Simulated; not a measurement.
The cost of calculations on GaBSiH3OF

GaBSiH3OF has 8 atoms, and is taken here as neutral and with spin multiplicity 1. A run at the r²SCAN-D4/def2-SVP level (107 basis functions) took 0.92 s, on 2 threads of an Intel Xeon 6975P-C (Granite Rapids).

Neighbour distances include: Ga–F 1.90 Å, Si–O 1.53 Å, B–Si 1.95 Å, Si–H 1.47 Å. No bond of normal length joins BSiH3O and GaF, which come within 2.41 Å. Single points, run with an electronic-structure code. Each one ran with 2 threads of an Intel Xeon 6975P-C (Granite Rapids).

Method     Basis                     Energy (hartree)  HOMO–LUMO gap (eV)  Wall time  Notes
r²SCAN-D4  def2-SVP (107 functions)  −2415.45496       1.88                0.92 s     no search from other starts
HF         STO-3G (45 functions)     −2384.33664       –                   0.64 s

No cost ratio is given, since the runs differ in settings.

The r²SCAN-D4/def2-SVP run was launched with:
    dft run input.yaml --threads 2 --pin off --max-ram 4350MiB --events-out events.jsonl --progress --plain --runs-dir runs

Times are wall-clock times, each measured once on a host shared with other jobs, which makes it rough. The times of the program are those of a development build of December 2026. Unless noted, its times include a search for a lower state from other starts. The results hold for the settings shown, and need not be converged.
